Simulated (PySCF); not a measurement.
# How long does PBE0 take for C9H8?

C9H8 (SMILES C=C1C=C(C#CC)C1=C) has 17 atoms, and is taken here as neutral and with spin multiplicity 1. An NMR calculation at the PBE0/pcSseg-1 level (193 basis functions) took 32 s in PySCF, on 1 thread of an Arm Neoverse V2.

Neighbour distances: C–C 1.21 to 1.49 Å, C–H 1.07 to 1.09 Å. NMR calculations, computed with PySCF 2.14.0 (with in-house routines). Settings: density fitting. Each one ran with 1 thread of an Arm Neoverse V2.
- B3LYP (pcSseg-0, 97 functions; continuum solvent, benzene; also field gradients and a triplet excitation): 10 s; mean C shielding 74.5 ppm, mean H shielding 28.90 ppm, HOMO–LUMO gap 4.59 eV
- BHandHLYP (pcSseg-1, 193 functions): 20 s; mean C shielding 73.3 ppm, mean H shielding 27.62 ppm, HOMO–LUMO gap 6.65 eV
- PBE0 (pcSseg-1, 193 functions; also field gradients, a triplet excitation and fields on a grid): 32 s; mean C shielding 74.1 ppm, mean H shielding 27.39 ppm, HOMO–LUMO gap 4.87 eV

No ratio to B3LYP/pcSseg-0 is drawn for BHandHLYP/pcSseg-1 or PBE0/pcSseg-1, since the runs differ in settings.

Each time is the wall time of a single run on a shared host, where other jobs can slow it. The results hold for the settings shown, and need not be converged.
